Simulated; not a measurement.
# Ga6Sb5H18: results and run times by method

Ga6Sb5H18 has 29 atoms, and is taken here with a charge of −1 and with spin multiplicity 1. A run at the RPA@PBE/def2-SVP level (412 basis functions) finished in 11 s, on one NVIDIA H100 GPU and 2 threads of an AMD EPYC 7R13 (Zen 3), building on an earlier run.

Neighbour distances: Ga–Sb 2.65 to 2.74 Å, Sb–H 1.72 to 1.73 Å, Ga–H 1.58 to 1.59 Å. Single points, computed with an electronic-structure code. Settings: no search from other starts. Each run used one NVIDIA H100 GPU and 2 threads of an AMD EPYC 7R13 (Zen 3).

| Method | Basis | Energy (hartree) | Correlation energy (hartree) | HOMO–LUMO gap (eV) | Wall time | Notes |
| --- | --- | --- | --- | --- | --- | --- |
| PBE-D4 | def2-TZVP (646 functions) | −12759.72460 | – | 3.70 | 7.0 s | density fitting; core potential; started from an earlier run; also forces |
| r²SCAN-D4 | def2-TZVP (646 functions) | −12761.90529 | – | 4.04 | 5.0 s | density fitting; core potential; started from an earlier run |
| HF | STO-3G (261 functions) | −42673.01870 | – | 12.29 | 4.6 s |  |
| B3LYP-D4 | def2-TZVP (646 functions) | −12762.29313 | – | 4.89 | 5.5 s | density fitting; core potential; started from an earlier run |
| BHLYP-D4 | def2-TZVP (646 functions) | −12761.06472 | – | 6.74 | 5.5 s | density fitting; core potential; started from an earlier run |
| PBE0-D4 | def2-TZVP (646 functions) | −12760.04266 | – | 5.25 | 8.5 s | density fitting; core potential; started from an earlier run; also forces |
| B2PLYP | def2-TZVP (646 functions) | −12758.17568 | – | – | 8.0 s | 74 frozen orbitals; density fitting; core potential; started from an earlier run |
| MP2 | def2-mTZVP (450 functions) | −12747.27943 | −0.87386 | – | 8.0 s | 129 frozen orbitals; density fitting; core potential; also forces |
| RPA@PBE | def2-SVP (412 functions) | −12747.85340 | −3.15563 | – | 11 s | 74 frozen orbitals; core potential; started from an earlier run |

No ratio to PBE-D4/def2-TZVP is drawn for the higher levels, because of different settings or a start from an earlier run.

The RPA@PBE/def2-SVP run was launched with `dft run in.yaml --threads 2 --pin off --events-out ev --progress --plain --max-ram 32768MiB --backend cuda --devices 0, --max-vram 18GiB`.

Times are wall-clock times, each measured once on a host shared with other jobs, which makes it rough. Other jobs may have used the GPU too. The times of the program are those of a development build of December 2026. Results belong to these settings; their convergence is not shown here.
